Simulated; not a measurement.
# CHClFNO2Zr at 12 levels of theory: results, times and hardware

CHClFNO2Zr (SMILES O=C=[N][Zr]([OH])([F])[Cl]) has 8 atoms, and is taken here as neutral and with spin multiplicity 1. A run at the CCSD(T)/def2-TZVPP level (267 basis functions) took 8.5 s, on one NVIDIA H100 GPU and 2 threads of an AMD EPYC 7R13 (Zen 3). Every run below took under a minute.

Neighbour distances include: Zr–Cl 2.35 Å, Zr–F 1.90 Å, Zr–O 1.89 Å, Zr–N 2.03 Å. Single points, run with an electronic-structure code. Settings: core potential.

| Method | Basis | Energy (hartree) | Correlation energy (hartree) | HOMO–LUMO gap (eV) | Dipole (D) | Wall time | Hardware | Notes |
| --- | --- | --- | --- | --- | --- | --- | --- | --- |
| LDA | def2-TZVPP (267 functions) | −847.42271 | – | 4.98 | – | 2.6 s | 2 threads, AMD EPYC 7R13 (Zen 3) |  |
| revPBE-D4 | def2-TZVPP (267 functions) | −851.35774 | – | 5.02 | – | 4.0 s | 2 threads, AMD EPYC 7R13 (Zen 3) |  |
| B97M-V | def2-TZVPP (267 functions) | −851.29474 | – | 5.58 | – | 16 s | 2 threads, AMD EPYC 7R13 (Zen 3) |  |
| r²SCAN-D4 | def2-TZVPP (267 functions) | −851.32839 | – | 5.50 | 3.03 | 10 s | 2 threads, AMD EPYC 7R13 (Zen 3) | also forces |
| HF | def2-SVP (124 functions) | −847.99653 | – | – | – | 4.5 s | 2 threads, AMD EPYC 7R13 (Zen 3) |  |
| B97 | def2-TZVPP (267 functions) | −851.30395 | – | – | – | 13 s | 2 threads, AMD EPYC 7R13 (Zen 3) |  |
| HSE06-D4 | def2-TZVPP (267 functions) | −850.94245 | – | 6.42 | – | 7.0 s | 2 threads, AMD EPYC 7R13 (Zen 3) |  |
| PBE0-D4 | def2-TZVPP (267 functions) | −850.96635 | – | 7.19 | – | 7.0 s | 2 threads, AMD EPYC 7R13 (Zen 3) |  |
| B2PLYP | def2-TZVPP (267 functions) | −851.06431 | – | – | – | 12 s | 2 threads, AMD EPYC 7R13 (Zen 3) | 10 frozen orbitals |
| MP2 | def2-TZVPP (267 functions) | −850.16974 | −1.58276 | – | – | 7.5 s | 2 threads, AMD EPYC 7R13 (Zen 3) | 10 frozen orbitals |
| RPA@PBE | def2-TZVPP (267 functions) | −850.85951 | −2.38260 | – | – | 14 s | 2 threads, AMD EPYC 7R13 (Zen 3) | 10 frozen orbitals |
| CCSD(T) | def2-TZVPP (267 functions) | −850.24147 | −1.65449 | – | – | 8.5 s | 1 × NVIDIA H100 + 2 threads, AMD EPYC 7R13 (Zen 3) | 10 frozen orbitals |

At the same numerical settings on the same kind of machine, B2PLYP/def2-TZVPP took about 4.5 times as long as LDA/def2-TZVPP, MP2/def2-TZVPP about 2.9 times and RPA@PBE/def2-TZVPP about 5.3 times. No ratio to LDA/def2-TZVPP is drawn for r²SCAN-D4/def2-TZVPP or CCSD(T)/def2-TZVPP, since the runs differ in hardware or settings. MP2/def2-TZVPP gives 96 % of the correlation energy of CCSD(T)/def2-TZVPP.

The CCSD(T)/def2-TZVPP run was launched with `dft run in.yaml --threads 2 --pin off --events-out ev --progress --plain --max-ram 32768MiB --backend cuda --devices 0, --max-vram 18GiB`.

Each time is the wall time of a single run on a shared host, where other jobs can slow it. Other jobs may have used the GPU too. The program was a development build of December 2026, and later builds may differ in speed. Unless noted, its times include a search for a lower state from other starts. The results hold for the settings shown, and need not be converged.
